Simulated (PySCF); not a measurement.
# What CAM-B3LYP and PBE0 cost for C5H10O3Si

C5H10O3Si (SMILES CC(=O)OC1CO[SiH2]C1) has 19 atoms, and is taken here as neutral and with spin multiplicity 1. An NMR calculation at the PBE0/pcSseg-1 level (210 basis functions) needed 72 s in PySCF, on 1 thread of an Arm Neoverse N1.

Neighbour distances include: Si–O 1.68 Å, Si–C 1.89 Å, C–O 1.20 to 1.43 Å, C–C 1.50 to 1.53 Å. NMR calculations, run with PySCF 2.14.0 (with in-house routines). Settings: pcSseg-1 (210 functions); density fitting. Hardware for each run: 1 thread of an Arm Neoverse N1.

| Method | Mean C shielding (ppm) | Mean H shielding (ppm) | HOMO–LUMO gap (eV) | Wall time | Notes |
| --- | --- | --- | --- | --- | --- |
| CAM-B3LYP | 108.9 | 28.25 | 10.72 | 94 s |  |
| PBE0 | 111.2 | 28.00 | 8.14 | 72 s | continuum solvent, water |

No ratio is drawn from the two times, since the runs differ in settings.

Times are wall-clock times, each measured once on a host shared with other jobs, which makes it rough. The results hold for the settings shown, and need not be converged.
